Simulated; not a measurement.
# TiSiH8O4 at 10 levels of theory: results, times and hardware

TiSiH8O4 has 14 atoms, and is taken here as neutral and with spin multiplicity 1. A run at the CCSD(T)/def2-TZVPP level finished in 8.8 s, on one NVIDIA H100 GPU and 2 threads of an AMD EPYC 7R13 (Zen 3). Every run below took under ten seconds.

Neighbour distances: Ti–O 1.78 to 1.80 Å, Si–H 1.49 to 1.50 Å, O–H 0.96 Å. No bond of normal length joins SiH4 and TiH4O4, which come within 2.51 Å. Single points, run with an electronic-structure code. Settings: def2-TZVPP.

| Method | Energy (hartree) | Dipole (D) | Wall time | Hardware | Notes |
| --- | --- | --- | --- | --- | --- |
| LDA | −1439.65030 | 2.05 | 1.1 s | 8 threads, AMD EPYC 9R45 (Zen 5) | also forces |
| PBE-D4 | −1444.35456 | 2.01 | 1.4 s | 8 threads, AMD EPYC 9R45 (Zen 5) | also forces |
| B97M-V | −1444.64990 | 2.03 | 4.2 s | 8 threads, AMD EPYC 9R45 (Zen 5) | also forces |
| r²SCAN-D4 | −1444.83916 | 2.04 | 2.1 s | 8 threads, AMD EPYC 9R45 (Zen 5) | also forces |
| B3LYP-D4 | −1445.09638 | 2.03 | 2.4 s | 8 threads, AMD EPYC 9R45 (Zen 5) | also forces |
| PBE0-D4 | −1444.37979 | 2.03 | 2.6 s | 8 threads, AMD EPYC 9R45 (Zen 5) | also forces |
| ωB97M-V | −1444.83453 | 2.03 | 5.2 s | 8 threads, AMD EPYC 9R45 (Zen 5) | also forces |
| B2PLYP | −1444.55073 | – | 3.2 s | 8 threads, AMD EPYC 9R45 (Zen 5) |  |
| MP2 | −1443.34849 | – | 2.2 s | 8 threads, AMD EPYC 9R45 (Zen 5) |  |
| CCSD(T) | −1443.44564 | – | 8.8 s | 1 × NVIDIA H100 + 2 threads, AMD EPYC 7R13 (Zen 3) |  |

At the same numerical settings on the same kind of machine, r²SCAN-D4 took about 1.5 times as long as PBE-D4, and ωB97M-V about 3.7 times. No ratio to PBE-D4 is drawn for B2PLYP, MP2 or CCSD(T), since the runs differ in hardware or settings.

The MP2 run was launched with `dft run input.yaml --threads 8 --pin off --max-ram 18432MiB --backend cpu --events-out ev --progress --plain --runs-dir out`.

Each time is the wall time of a single run on a host shared with other jobs, which makes it rough. Other jobs may have used the GPU too. The times of the program are those of a development build of December 2026. Unless noted, its times include a search for a lower state from other starts. The results hold for the settings shown, and need not be converged.
